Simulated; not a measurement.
# The cost of calculations on CdCl3

CdCl3 has 4 atoms, and is taken here with a charge of −1 and with spin multiplicity 3, which need not be its ground state. A run at the RPA@PBE/def2-TZVPD level (178 basis functions) took 7.0 s, on 4 threads of an Arm Neoverse V1, building on an earlier run. Every run below took under a minute.

Neighbour distances: Cd–Cl 2.50 to 2.79 Å. Single points, run with an electronic-structure code. Settings: unrestricted; no search from other starts. Hardware for each run: 4 threads of an Arm Neoverse V1.

| Method | Basis | Energy (hartree) | Correlation energy (hartree) | Wall time | Notes |
| --- | --- | --- | --- | --- | --- |
| PBE-D4 | def2-TZVPD (178 functions) | −1547.98510 | – | 3.4 s | core potential; started from an earlier run |
| revPBE-D4 | def2-TZVPD (178 functions) | −1548.34755 | – | 3.7 s | core potential; started from an earlier run |
| B97M-V | def2-TZVPD (178 functions) | −1548.17090 | – | 13 s | core potential; started from an earlier run |
| r²SCAN-D4 | def2-TZVPD (178 functions) | −1548.50916 | – | 9.0 s | core potential; started from an earlier run |
| HF | STO-3G (54 functions) | −6775.36632 | – | 0.45 s |  |
| HSE06-D4 | def2-TZVPD (178 functions) | −1548.05398 | – | 6.5 s | core potential; started from an earlier run |
| LC-ωPBE | def2-TZVPD (178 functions) | −1548.16764 | – | 4.8 s | core potential; started from an earlier run |
| PBE0-D4 | def2-TZVPD (178 functions) | −1548.07803 | – | 6.5 s | core potential; started from an earlier run |
| RPA@PBE | def2-TZVPD (178 functions) | −1547.05451 | −1.60069 | 7.0 s | 15 frozen orbitals; core potential; started from an earlier run |

No ratio to PBE-D4/def2-TZVPD is drawn for the higher levels, because of a start from an earlier run. The highest filled level lies above zero in at least one run, where the extra charge is then held only by the finite basis.

The RPA@PBE/def2-TZVPD run was launched with `dft run in.yaml --threads 4 --pin off --events-out ev --progress --plain --max-ram 3916MiB`.

Each time is the wall time of a single run on a host shared with other jobs, which makes it rough. The program was a development build of December 2026, and later builds may differ in speed. The results hold for the settings shown, and need not be converged.
